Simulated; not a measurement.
# How long does PBE0 take for C2FeO2?

C2FeO2 (SMILES O=[C]=[Fe]=[C]=O) has 5 atoms, and is taken here as neutral and with spin multiplicity 3, which need not be its ground state. A run at the PBE0-D4/def2-SVPD level (120 basis functions) took 11 s, on 4 threads of an Intel Xeon at 2.5 GHz (Skylake/Cascade Lake). Every run below took under five minutes.

Neighbour distances: Fe–C 1.80 Å, C–O 1.15 Å. Single points, computed with an electronic-structure code. Settings: unrestricted. Each run used 4 threads of an Intel Xeon at 2.5 GHz (Skylake/Cascade Lake).

| Method | Basis | Energy (hartree) | Wall time | Notes |
| --- | --- | --- | --- | --- |
| LDA | def2-TZVPPD | −1486.29717 | 34 s |  |
| PBE-D4 | def2-TZVPPD | −1490.02835 | 64 s |  |
| r²SCAN-D4 | def2-TZVPPD | −1490.35255 | 60 s |  |
| B3LYP-D4 | def2-TZVPPD | −1490.50235 | 30 s |  |
| PBE0-D4 | def2-SVPD (120 functions) | −1489.55704 | 11 s |  |
| ωB97M-V | def2-TZVPPD | −1490.31847 | 1.7 min |  |
| B2PLYP | def2-TZVPPD | −1490.13073 | 2.8 min | 9 frozen orbitals |

No ratio to PBE-D4/def2-TZVPPD is drawn for the higher levels, because of different settings or searches for a lower state. ⟨S²⟩ of the unrestricted determinant reaches 2.90, against 2.00 for a pure spin state.

The PBE0-D4/def2-SVPD run was launched with `dft run input.yaml --threads 4 --pin off --max-ram 10240MiB --backend cpu --events-out ev --progress --plain --runs-dir out`.

Times are wall-clock times, each measured once on a shared host, where other jobs can slow it. The times of the program are those of a development build of December 2026. Unless noted, its times include a search for a lower state from other starts. Results belong to these settings; their convergence is not shown here.
